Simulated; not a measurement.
How long does CCSD(T) take for C5H6F2Si?

C5H6F2Si (SMILES C#CC(=C[SiH2]F)CF) has 14 atoms, and is taken here as neutral and with spin multiplicity 1. A run at the CCSD(T)/def2-SVP level (146 basis functions) finished in 35 s, on 4 threads of an Arm Neoverse V1.

Neighbour distances include: Si–F 1.65 Å, Si–C 1.88 Å, C–F 1.39 Å, C–C 1.23 to 1.51 Å. Single points, run with an electronic-structure code. Hardware for each run: 4 threads of an Arm Neoverse V1.

Method   Basis                       Energy (hartree)  Correlation energy (hartree)  Wall time  Notes
MP2      def2-TZVPP (343 functions)  −682.19231        −1.40372                      10 s       12 frozen orbitals
CCSD(T)  def2-SVP (146 functions)    −681.42133        −1.20494                      35 s       12 frozen orbitals

No ratio is drawn from the two times, since the runs differ in settings.

Another geometry was used too. Neighbour distances include: Si–F 1.61 Å, Si–C 1.88 Å, C–F 1.37 Å, C–C 1.20 to 1.51 Å. Single point, computed with an electronic-structure code. Settings: def2-SVP (146 functions); no search from other starts. r²SCAN-D4 took 2.0 s on 4 threads of an Arm Neoverse V1. Result: energy −682.65584 hartree.

The CCSD(T)/def2-SVP run was launched with:
    dft run input.yaml --threads 4 --pin off --max-ram 7830MiB --events-out events.jsonl --progress --plain --runs-dir runs

Each time is the wall time of a single run on a shared host, where other jobs can slow it. The program was a development build of December 2026, and later builds may differ in speed. Unless noted, its times include a search for a lower state from other starts. Results belong to these settings; their convergence is not shown here.
